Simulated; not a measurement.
# C2H6FNOW: results and run times by method

C2H6FNOW (SMILES C[N]=[W]([CH3])(=[O])[F]) has 12 atoms, and is taken here as neutral and with spin multiplicity 3, which need not be its ground state. A run at the PBE0/def2-SVPD level (189 basis functions) took 26 s, on 2 threads of an Arm Neoverse V2. Every run below took under a minute.

Neighbour distances include: W–F 1.89 Å, W–O 1.70 Å, W–N 1.74 Å, W–C 2.11 Å. Single point, computed with an electronic-structure code. Settings: def2-SVPD (189 functions); unrestricted; core potential. PBE0 took 26 s on 2 threads of an Arm Neoverse V2. Result: energy −376.16837 hartree.

Another geometry was used too. Neighbour distances include: W–F 1.89 Å, W–O 1.69 Å, W–N 1.79 Å, W–C 2.20 Å. Single point, run with an electronic-structure code. Settings: def2-SVP (132 functions); unrestricted; no search from other starts; core potential. r²SCAN-D4 took 9.6 s on 2 threads of an Arm Neoverse V2. Result: energy −376.39568 hartree.

The PBE0/def2-SVPD run was launched with `dft run input.yaml --threads 2 --pin off --max-ram 6090MiB --events-out events.jsonl --progress --plain --runs-dir runs`.

Each time is the wall time of a single run on a shared host, where other jobs can slow it. The times of the program are those of a development build of December 2026. Unless noted, its times include a search for a lower state from other starts. Results belong to these settings; their convergence is not shown here.
